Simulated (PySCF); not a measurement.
# AlSiH3Cl2: results and run times by method

The system is AlSiH3Cl2 in a periodic box. A run at the G₀W₀@PBE0 level (7 atoms, 1×1×1 k mesh) finished in 46 s in PySCF, on 2 threads of an Intel Xeon at 2.7 GHz, building on an earlier run. Every run below took under a minute.

Cell: 7 atoms, edges of 13.000, 14.000 and 12.000 Å, angles of 90°. Single points, run with PySCF 2.14.0. Settings: Gaussian basis 6-31g* (all-electron); a 1×1×1 k mesh; no spin polarisation; integrals read from an earlier run. Each run used 2 threads of an Intel Xeon at 2.7 GHz.
- RPA@PBE (20 frozen bands; time includes a second solve with a finite-size correction): 57 s; correlation energy −2.576 eV/atom
- G₀W₀@PBE0 (20 frozen bands): 46 s; gap 9.90 eV

No cost ratio is given, because of a start from an earlier run. The 9.90 eV of G₀W₀@PBE0 is a quasiparticle gap; its starting point has 6.53 eV.

The G₀W₀@PBE0 run was launched with `OMP_NUM_THREADS=2 python -u run.py > log`.

Each time is the wall time of a single run on a shared host, where other jobs can slow it. Gaps lie between the cell's highest filled and lowest empty level on the k mesh. The results hold for the settings shown, and need not be converged.
